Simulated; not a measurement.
What LDA and CCSD(T) cost for C2H5OS

C2H5OS (SMILES [CH2]S(C)=O) has 9 atoms, and is taken here as neutral and with spin multiplicity 2. A run at the CCSD(T)/def2-TZVPP level (205 basis functions) finished in 3.5 min, on 4 threads of an Arm Neoverse V2. Every run below took under five minutes.

Neighbour distances: S–O 1.47 Å, C–S 1.71 to 1.80 Å, C–H 1.08 to 1.09 Å. Single points, computed with an electronic-structure code. Settings: unrestricted. Each run used 4 threads of an Arm Neoverse V2.

Method     Basis                       Energy (hartree)  Correlation energy (hartree)  Dipole (D)  Wall time  Notes
LDA        def2-TZVPP (205 functions)  −549.96624        –                             –           1.5 s
revPBE-D4  def2-TZVPP (205 functions)  −552.52675        –                             –           2.3 s
B97M-V     def2-TZVPP (205 functions)  −552.49648        –                             –           10 s
r²SCAN-D4  def2-TZVPP (205 functions)  −552.51479        –                             3.58        5.5 s      also forces
HSE06-D4   def2-TZVPP (205 functions)  −552.29308        –                             –           3.7 s
PBE0-D4    def2-TZVPP (205 functions)  −552.30890        –                             –           3.4 s
ωB97X-V    def2-TZVPP (205 functions)  −552.50487        –                             –           9.0 s
PBE-QIDH   def2-TZVPP (205 functions)  −552.19119        –                             –           5.5 s      8 frozen orbitals
MP2        def2-QZVPP (391 functions)  −551.84230        −0.79812                      –           17 s       8 frozen orbitals
RPA@PBE    def2-TZVPP (205 functions)  −552.19361        −1.23399                      –           5.5 s      8 frozen orbitals
CCSD(T)    def2-TZVPP (205 functions)  −551.83505        −0.81128                      –           3.5 min    8 frozen orbitals

No ratio to LDA/def2-TZVPP is drawn for the higher levels, because of different settings or searches for a lower state.

The CCSD(T)/def2-TZVPP run was launched with:
    dft run in.yaml --threads 4 --pin off --events-out ev --progress --plain --max-ram 10444MiB

Times are wall-clock times, each measured once on a host shared with other jobs, which makes it rough. The times of the program are those of a development build of December 2026. Unless noted, its times include a search for a lower state from other starts. Results belong to these settings; their convergence is not shown here.
